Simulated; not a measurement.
Fe

The calculation's input:

```
crystal:
  lattice:
    - [2.9, 0.0, 0.0]
    - [0.0, 2.9, 0.0]
    - [0.0, 0.0, 2.9]
  atoms:
    - { symbol: Fe, position: [0.0, 0.0, 0.0], spin: 2.2 }
    - { symbol: Fe, position: [0.5, 0.5, 0.5], spin: 2.2 }
magnetization:
  spin_polarized: true
kpoints:
  mp_grid: { grid: [6, 6, 6] }
scf:
  occupations: { method: gaussian, width: 0.05 }
output:
  forces: true
  stress: true
  write_density: true
  write_potential: true
  elf: true
  volumetric_format: npy
```

Run with:

```sh
dft run input.yaml --threads 1 --pin off --max-ram 2560MiB --backend cpu --events-out ev --progress --plain --runs-dir out
```

Below, planes, directions and counts refer to the conventional cell (a = 2.90 Å, b = 2.90 Å, c = 2.90 Å, α = 90.00°, β = 90.00°, γ = 90.00°).

Space group Im-3m; a generated structure, not necessarily the stable one; computed pressure about −11 GPa in this cell; spin-polarised.

All numbers below come from an electronic-structure code, PBE, PAW plane waves.

Core electrons are frozen (PAW), so the fields are smoothed inside the atomic spheres.

[The picture that belongs here is missing.]

Figure 1. Isosurfaces of the spin density at +0.5 (teal) and −0.5 e/Å³ (pink), seen at an oblique angle. Sticks mark near contacts.

Question: Describe the spin distribution.

Answer: The spin density sits on Fe: +2.4 μB (×2) in one cell of 2 atoms: a parallel (ferromagnetic) arrangement in this solution. The cell of the calculation (2 atoms) carries 4.6 μB net. Only one sign reaches the isovalue.

[The picture that belongs here is missing.]

Figure 2. ELF on the (011̄) plane of the conventional cell.

Question: Read the bonding off the picture.

Answer: Atoms in the plane: Fe. Fe–Fe (2.51 Å): the ELF is about 0.25 at the midpoint: no localised pair shows between them. The features right at Fe lie inside the PAW spheres, where the map follows smoothed semicore, d or f orbitals and isn't to be read closely.

Question: Does the calculation make it a metal, or give it a gap?

Answer: It is metallic: bands cross the Fermi level.
